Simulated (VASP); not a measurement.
# How long does r²SCAN take for NaMnBi?

The system is a crystal of composition NaMnBi. A run at the r²SCAN level (6 atoms, 4×4×4 k mesh) finished in 15 min in VASP, with 1 MPI rank on an AMD EPYC (Zen 5).

Cell: 6 atoms, space group P4/nmm, edges of 4.525, 4.525 and 7.785 Å, angles of 90°, 26.57 Å³ per atom. Single points with forces, stress and populations, run with VASP 6.6.1. Settings: spin-polarised. Each run used 1 MPI rank on an AMD EPYC (Zen 5).

| Method | Basis | k mesh | Gap (eV) | Pressure (GPa) | Largest force (eV/Å) | Net moment (μB) | Wall time |
| --- | --- | --- | --- | --- | --- | --- | --- |
| PBE | PAW (Bi_d, Mn_pv, Na_pv), 500 eV | 8×8×6 | none | −0.4 | 0.089 | 8.36 | 10 min |
| r²SCAN | PAW (Bi_d, Mn_pv, Na_pv), 550 eV | 4×4×4 | none | 0.6 | 0.213 | 9.16 | 15 min |

No cost ratio is given, since the runs differ in settings. The time of r²SCAN includes a first step with PBE, which took 3.1 min.

Each step of the r²SCAN run was launched with `mpirun -np 1 vasp_std > vasp.out`.

Times are wall-clock times, each measured once on a host shared with other jobs, which makes it rough. Results belong to these settings; their convergence is not shown here.
